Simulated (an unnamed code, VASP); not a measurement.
CeIr3B2 at 2 levels of theory: results, times and hardware

The system is a crystal of composition CeIr3B2. A run at the r²SCAN+U level (6 atoms, 5×5×8 k mesh) needed 1.9 min in the unnamed code, on 1 thread of an Arm Neoverse V2, building on an earlier run.

Starting cell: 6 atoms, space group P6/mmm, edges of 5.540, 5.540 and 3.282 Å, angles of 90°, 90° and 60°, 14.54 Å³ per atom. Relaxation of cell and atoms, computed with VASP 6.6.1. Settings: plane waves to 500 eV with PAW (B, Ce, Ir); a 4×4×6 k mesh; no spin polarisation; PBEsol. Result: relaxed volume 13.43 Å³/atom, no gap.

Another cell: 6 atoms, space group P6/mmm, edges of 5.547, 5.547 and 3.081 Å, angles of 90°, 90° and 120°, 13.69 Å³ per atom. Single point with forces, stress, DOS, Bader charges, populations and fields on a grid, computed with the unnamed code. Settings: plane waves to 500 eV with PAW; a 5×5×8 k mesh; no spin polarisation; started from an earlier run. r²SCAN+U (U = 3.1 eV on Ce) took 1.9 min on 1 thread of an Arm Neoverse V2. Result: no gap, pressure −2.1 GPa.

The r²SCAN+U run was launched with:
    dft run input.yaml --threads 1 --pin off --max-ram 2560MiB --backend cpu --events-out ev --progress --plain --runs-dir out

Each time is the wall time of a single run on a host shared with other jobs, which makes it rough. The unnamed code was a development build of December 2026, and later builds may differ in speed. Results belong to these settings; their convergence is not shown here.
